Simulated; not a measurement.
How long does r²SCAN take for CH6ClInSn?

CH6ClInSn (SMILES [CH3][SnH+][InH2-][Cl]) has 10 atoms, and is taken here as neutral and with spin multiplicity 1. A run at the r²SCAN-D4/def2-SVP level (114 basis functions) needed 2.1 s, on 2 threads of an Intel Xeon Platinum 8488C (Sapphire Rapids). Every run below took under ten seconds.

Neighbour distances include: In–Sn 3.16 Å, In–Cl 2.28 Å, Sn–C 2.22 Å, Sn–H 1.82 Å. Single points, computed with an electronic-structure code. Each one ran with 2 threads of an Intel Xeon Platinum 8488C (Sapphire Rapids).

Method     Basis                     Energy (hartree)  HOMO–LUMO gap (eV)  Wall time  Notes
r²SCAN-D4  def2-SVP (114 functions)  −906.25316        2.31                2.1 s      no search from other starts; core potential
HF         STO-3G (74 functions)     −12141.70953      –                   1.8 s

No cost ratio is given, since the runs differ in settings.

The r²SCAN-D4/def2-SVP run was launched with:
    dft run input.yaml --threads 2 --pin off --max-ram 4350MiB --events-out events.jsonl --progress --plain --runs-dir runs

Each time is the wall time of a single run on a shared host, where other jobs can slow it. The times of the program are those of a development build of December 2026. Unless noted, its times include a search for a lower state from other starts. The results hold for the settings shown, and need not be converged.
